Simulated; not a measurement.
What LDA and HSE06 cost for LaW17S35

The system is a supercell of composition LaW17S35. A run at the HSE06 level (53 atoms, 1×1×1 shifted k mesh) needed 32 s, on one NVIDIA H100 GPU and 2 threads of an AMD EPYC 7R13 (Zen 3).

Cell: 53 atoms, edges of 9.381, 9.381 and 12.165 Å, angles of 90°, 90° and 120°, 17.49 Å³ per atom. Single points with forces, run with an electronic-structure code. Settings: a 1×1×1 shifted k mesh; spin-polarised; total moment held. Hardware for each run: one NVIDIA H100 GPU and 2 threads of an AMD EPYC 7R13 (Zen 3).

Method  Basis                         Gap (eV)  Largest force (eV/Å)  Net moment (μB)  Wall time
LDA     PAW (an earlier set), 420 eV  0.13      0.473                 1.00             9.8 s
PBEsol  PAW (an earlier set), 420 eV  0.18      0.269                 1.00             11 s
r²SCAN  PAW (an earlier set), 500 eV  0.36      0.367                 1.00             18 s
HSE06   PAW (an earlier set), 420 eV  –         0.598                 –                32 s

No ratio to LDA is drawn for r²SCAN or HSE06, because of different settings or searches for a lower state. At one k point in this cell, the results of HSE06 may be off.

Times are wall-clock times, each measured once on a host shared with other jobs, which makes it rough. Other jobs may have used the GPU too. The times of the program are those of a development build of December 2026. With spin, its times can include a search for a lower state. Gaps lie between the cell's highest filled and lowest empty level on the k mesh. The 1×1×1 mesh is coarse, and a denser one would cost more. Results belong to these settings; their convergence is not shown here.
